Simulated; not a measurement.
Ga2HO at 12 levels of theory: results, times and hardware

Ga2HO has 4 atoms, and is taken here as neutral and with spin multiplicity 4, which need not be its ground state. A run at the CCSDT(Q)/cc-pVDZ level (73 basis functions) took 2.9 min, on 1 thread of an Arm Neoverse V1.

Neighbour distances: Ga–Ga 2.35 Å, Ga–O 1.84 Å, Ga–H 1.57 Å. Single points, run with an electronic-structure code. Hardware for each run: 1 thread of an Arm Neoverse V1.

Method          Basis                   Energy (hartree)  Correlation energy (hartree)  Dipole (D)  Wall time  Notes
PBE             cc-pVDZ (73 functions)  −3924.68831       –                             –           31 s       unrestricted
r²SCAN          cc-pVDZ (73 functions)  −3925.29275       –                             0.88        65 s       unrestricted; also forces
HF              cc-pVDZ (73 functions)  −3921.80617       –                             –           20 s       unrestricted
B3LYP           cc-pVDZ (73 functions)  −3925.44931       –                             –           26 s       unrestricted
CAM-B3LYP       cc-pVDZ (73 functions)  −3925.55359       –                             –           30 s       unrestricted
r²SCANh         cc-pVDZ (73 functions)  −3925.26747       –                             –           68 s       unrestricted
B2PLYP          cc-pVDZ (73 functions)  −3924.44987       –                             –           46 s       29 frozen orbitals; unrestricted
RPA@PBE         cc-pVDZ (73 functions)  −3922.18967       −0.44266                      –           41 s       29 frozen orbitals; unrestricted
SC-NEVPT2(3,5)  6-31G (69 functions)    −3921.33726       –                             –           52 s       frozen core; restricted open-shell; also forces
CCSD(T)         cc-pVDZ (73 functions)  −3922.07762       −0.27145                      –           75 s       29 frozen orbitals; unrestricted
CCSDT(Q)        cc-pVDZ (73 functions)  −3922.08016       −0.27398                      –           2.9 min    29 frozen orbitals; unrestricted

No ratio to PBE/cc-pVDZ is drawn for the higher levels, because of different settings or searches for a lower state. CCSDT(Q)/cc-pVDZ lies 2.54 millihartree below CCSD(T)/cc-pVDZ.

Another geometry was used too. Neighbour distances: Ga–Ga 2.35 Å, Ga–O 1.86 Å, Ga–H 1.54 Å. The geometry need not be a minimum. Single points, run with an electronic-structure code. Each one ran with 1 thread of an Arm Neoverse V1.

Method  Basis                   Energy (hartree)  Correlation energy (hartree)  Wall time  Notes
PBE     cc-pVDZ (73 functions)  −3924.68812       –                             24 s       unrestricted
MP2     STO-3G (42 functions)   −3876.40218       −0.07336                      37 s       29 frozen orbitals; restricted open-shell

No ratio is drawn from the two times, since the runs differ in settings.

The CCSDT(Q)/cc-pVDZ run was launched with:
    dft run in.yaml --threads 1 --pin off --events-out ev --progress --plain --max-ram 2393MiB

Times are wall-clock times, each measured once on a host shared with other jobs, which makes it rough. The times of the program are those of a development build of December 2026. Unless noted, its times include a search for a lower state from other starts. Results belong to these settings; their convergence is not shown here.
